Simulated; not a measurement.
The cost of calculations on C7H5F

C7H5F (SMILES C#CC1=CC(F)=CC1) has 13 atoms, and is taken here as neutral and with spin multiplicity 1. A run at the CCSD(T)/def2-SVP level (137 basis functions) needed 79 s, on 2 threads of an Intel Xeon at 2.5 GHz (Skylake/Cascade Lake).

Neighbour distances: C–F 1.33 Å, C–C 1.22 to 1.52 Å, C–H 1.07 to 1.11 Å. Single points, computed with an electronic-structure code. Each one ran with 2 threads of an Intel Xeon at 2.5 GHz (Skylake/Cascade Lake).

Method   Basis                       Energy (hartree)  Correlation energy (hartree)  Wall time  Notes
MP2      def2-TZVPP (318 functions)  −368.79258        −1.33340                      47 s       8 frozen orbitals
CCSD(T)  def2-SVP (137 functions)    −368.20973        −1.17100                      79 s       8 frozen orbitals

No ratio is drawn from the two times, since the runs differ in settings.

Another geometry was used too. Neighbour distances: C–F 1.34 Å, C–C 1.20 to 1.50 Å, C–H 1.05 to 1.09 Å. Single point, computed with an electronic-structure code. Settings: def2-SVP (137 functions); no search from other starts. r²SCAN-D4 took 3.3 s on 2 threads of an Intel Xeon at 2.5 GHz (Skylake/Cascade Lake). Result: energy −369.01036 hartree, HOMO–LUMO gap 3.35 eV.

The CCSD(T)/def2-SVP run was launched with:
    dft run input.yaml --threads 2 --pin off --max-ram 5220MiB --events-out events.jsonl --progress --plain --runs-dir runs

Times are wall-clock times, each measured once on a shared host, where other jobs can slow it. The times of the program are those of a development build of December 2026. Unless noted, its times include a search for a lower state from other starts. The results hold for the settings shown, and need not be converged.
